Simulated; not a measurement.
# Timings for SnHBrCl2: PBE, CCSD(T) and more

SnHBrCl2 has 5 atoms, and is taken here with a charge of +1 and with spin multiplicity 2. A run at the CCSD(T)/def2-TZVPP level (196 basis functions) took 22 s, on one NVIDIA H100 GPU and 2 threads of an AMD EPYC 7R13 (Zen 3). Every run below took under five minutes.

Neighbour distances: Sn–Br 2.45 Å, Sn–Cl 2.30 Å, Sn–H 1.69 Å. Single points, computed with an electronic-structure code. Settings: unrestricted; core potential.

| Method | Basis | Energy (hartree) | Correlation energy (hartree) | Wall time | Hardware | Notes |
| --- | --- | --- | --- | --- | --- | --- |
| PBE-D4 | def2-TZVPP (196 functions) | −3708.47619 | – | 44 s | 2 threads, AMD EPYC 7R13 (Zen 3) |  |
| r²SCAN-D4 | def2-TZVPP (196 functions) | −3709.23583 | – | 2.5 min | 2 threads, AMD EPYC 7R13 (Zen 3) |  |
| B3LYP-D4 | def2-TZVPP (196 functions) | −3709.35946 | – | 2.2 min | 2 threads, AMD EPYC 7R13 (Zen 3) |  |
| PBE0-D4 | def2-TZVPP (196 functions) | −3708.62962 | – | 1.8 min | 2 threads, AMD EPYC 7R13 (Zen 3) |  |
| ωB97M-V | def2-TZVPP (196 functions) | −3708.97345 | – | 1.9 min | 2 threads, AMD EPYC 7R13 (Zen 3) |  |
| B2PLYP | def2-TZVPP (196 functions) | −3708.35823 | – | 2.9 min | 2 threads, AMD EPYC 7R13 (Zen 3) | 23 frozen orbitals |
| MP2 | def2-QZVPP (341 functions) | −3706.71189 | −1.49381 | 27 s | 1 × NVIDIA H100 + 2 threads, AMD EPYC 7R13 (Zen 3) | 23 frozen orbitals |
| CCSD(T) | def2-TZVPP (196 functions) | −3706.13927 | −0.99995 | 22 s | 1 × NVIDIA H100 + 2 threads, AMD EPYC 7R13 (Zen 3) | 23 frozen orbitals |

No ratio to PBE-D4/def2-TZVPP is drawn for the higher levels, because of different hardware or settings or searches for a lower state.

The CCSD(T)/def2-TZVPP run was launched with `dft run in.yaml --threads 2 --pin off --events-out ev --progress --plain --max-ram 32768MiB --backend cuda --devices 0, --max-vram 18GiB`.

Each time is the wall time of a single run on a shared host, where other jobs can slow it. Other jobs may have used the GPU too. The program was a development build of December 2026, and later builds may differ in speed. Unless noted, its times include a search for a lower state from other starts. Results belong to these settings; their convergence is not shown here.
